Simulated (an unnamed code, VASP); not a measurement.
# What PBE and HSE06 cost for UN

The system is a crystal of composition UN. A run at the HSE06 level (2 atoms, 8×8×8 k mesh) took 3.0 min in the unnamed code, on 2 threads of an Arm Neoverse V2, building on an earlier run.

Cell: 2 atoms, space group F-43m, edges of 3.871 Å, angles of 60°, 20.51 Å³ per atom. Single points with forces, stress and populations, computed with the unnamed code. Settings: plane waves to 420 eV with PAW; spin-polarised; started from an earlier run. Each one ran with 2 threads of an Arm Neoverse V2.

| Method | k mesh | Gap (eV) | Pressure (GPa) | Net moment (μB) | Wall time | Notes |
| --- | --- | --- | --- | --- | --- | --- |
| PBE+U | 10×10×10 | none | −1.8 | 2.98 | 14 s | U = 3 eV on U; also DOS |
| HSE06 | 8×8×8 | none | −7.3 | 3.00 | 3.0 min | also fields on a grid |

No ratio is drawn from the two times, since the runs differ in settings.

Another cell: 2 atoms, space group F-43m, edges of 3.784 Å, angles of 60°, 19.15 Å³ per atom. Single point with populations, run with VASP 6.6.1. Settings: plane waves to 800 eV with PAW (N, U); a 12×12×12 k mesh; spin-polarised. r²SCAN result: no gap, pressure −2.1 GPa, net moment 2.93 μB.

The HSE06 run was launched with `dft run input.yaml --threads 2 --pin off --max-ram 3072MiB --backend cpu --events-out ev --progress --plain --runs-dir out`.

Each time is the wall time of a single run on a host shared with other jobs, which makes it rough. The unnamed code was a development build of December 2026, and later builds may differ in speed. With spin, its times can include a search for a lower state. Some runs may not have reached the lowest state. Results belong to these settings; their convergence is not shown here.
